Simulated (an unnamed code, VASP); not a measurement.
# HfB: results and run times by method

The system is a crystal of composition HfB. A relaxation of cell and atoms at the r²SCAN level (2 atoms, 14×14×14 k mesh) took 3.7 min in VASP, with 1 MPI rank on an Intel Xeon 6975P-C (Granite Rapids).

Starting cell: 2 atoms, space group F-43m, edges of 3.645 Å, angles of 60°, 17.12 Å³ per atom. Relaxation of cell and atoms, computed with VASP 6.6.1. Settings: plane waves to 600 eV with PAW (B, Hf_pv); a 14×14×14 k mesh; no spin polarisation. r²SCAN took 3.7 min with 1 MPI rank on an Intel Xeon 6975P-C (Granite Rapids). Result: relaxed volume 17.85 Å³/atom, no gap.

The time of r²SCAN includes a first step with PBE, which took 15 s.

Starting cell: 2 atoms, space group F-43m, edges of 3.610 Å, angles of 60°, 16.64 Å³ per atom. Relaxation of cell and atoms, run with the unnamed code. Settings: plane waves to 420 eV with PAW; a 14×14×14 k mesh; no spin polarisation; PBEsol. Result: relaxed volume 17.45 Å³/atom, no gap.

Each step of the r²SCAN run was launched with `mpirun -np 1 vasp_std > vasp.out`.

Each time is the wall time of a single run on a shared host, where other jobs can slow it. The unnamed code was a development build of December 2026. Results belong to these settings; their convergence is not shown here.
